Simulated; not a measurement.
# Timings for C3H5BrFLi: r²SCAN, CCSD(T) and more

C3H5BrFLi has 11 atoms, and is taken here as neutral and with spin multiplicity 1. A run at the CCSD(T)/def2-SVP level (122 basis functions) finished in 29 s, on 2 threads of an Arm Neoverse V1. Every run below took under a minute.

Neighbour distances include: Li–Br 2.22 Å, C–F 1.44 Å, C–C 1.34 to 1.48 Å, Li–F 1.83 Å. Single points, computed with an electronic-structure code. Each run used 2 threads of an Arm Neoverse V1.
- PBE0 (def2-SVPD, 176 functions; also forces): 8.1 s; energy −2797.89918 hartree, HOMO–LUMO gap 5.39 eV, dipole 6.41 D
- MP2 (def2-TZVPP, 261 functions; 13 frozen orbitals): 9.6 s; energy −2797.05175 hartree, correlation energy −1.06418 hartree
- CCSD(T) (def2-SVP, 122 functions; 13 frozen orbitals): 29 s; energy −2796.31106 hartree, correlation energy −0.89613 hartree

No ratio to PBE0/def2-SVPD is drawn for MP2/def2-TZVPP or CCSD(T)/def2-SVP, since the runs differ in settings.

Another geometry was used too. Neighbour distances include: Li–Br 2.24 Å, C–F 1.41 Å, C–C 1.32 to 1.49 Å, Li–F 1.85 Å. Single point, run with an electronic-structure code. Settings: def2-SVP (122 functions); no search from other starts. r²SCAN-D4 took 2.6 s on 2 threads of an Arm Neoverse V1. Result: energy −2798.30061 hartree.

The CCSD(T)/def2-SVP run was launched with `dft run input.yaml --threads 2 --pin off --max-ram 4350MiB --events-out events.jsonl --progress --plain --runs-dir runs`.

Times are wall-clock times, each measured once on a host shared with other jobs, which makes it rough. The program was a development build of December 2026, and later builds may differ in speed. Unless noted, its times include a search for a lower state from other starts. The results hold for the settings shown, and need not be converged.
